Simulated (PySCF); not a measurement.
# C3H6Br at 6 levels of theory: results, times and hardware

C3H6Br (SMILES CC[CH-]Br) has 10 atoms, and is taken here with a charge of −1 and with spin multiplicity 1. A run at the HSE06/ma-def2-TZVP level (193 basis functions) finished in 20 s in PySCF, on 1 thread of an Arm Neoverse V1.

Neighbour distances: C–Br 2.09 Å, C–C 1.51 to 1.52 Å, C–H 1.10 to 1.12 Å. Single points, run with PySCF 2.14.0 (with in-house routines). Settings: ma-def2-TZVP (193 functions); density fitting. Each one ran with 1 thread of an Arm Neoverse V1.
- BP86-D3(BJ): 18 s; energy −2692.39020 hartree, HOMO–LUMO gap 1.90 eV
- OPBE: 17 s; energy −2692.78947 hartree, HOMO–LUMO gap 1.43 eV
- r²SCAN-D3(BJ): 26 s; energy −2692.01008 hartree, HOMO–LUMO gap 2.33 eV
- CAM-B3LYP-D3(BJ): 9.6 s; energy −2692.15913 hartree, HOMO–LUMO gap 4.79 eV
- HSE06: 20 s; energy −2691.64426 hartree, HOMO–LUMO gap 2.44 eV
- PBE0-D3(BJ) (also fields on a grid): 11 s; energy −2691.65864 hartree, HOMO–LUMO gap 3.10 eV

With matching settings and hardware, HSE06 took about 1.1 times as long as BP86-D3(BJ). No ratio to BP86-D3(BJ) is drawn for r²SCAN-D3(BJ) or PBE0-D3(BJ), since the runs differ in settings. The highest filled level lies above zero in at least one run, where the extra charge is then held only by the finite basis.

Times are wall-clock times, each measured once on a shared host, where other jobs can slow it. The results hold for the settings shown, and need not be converged.
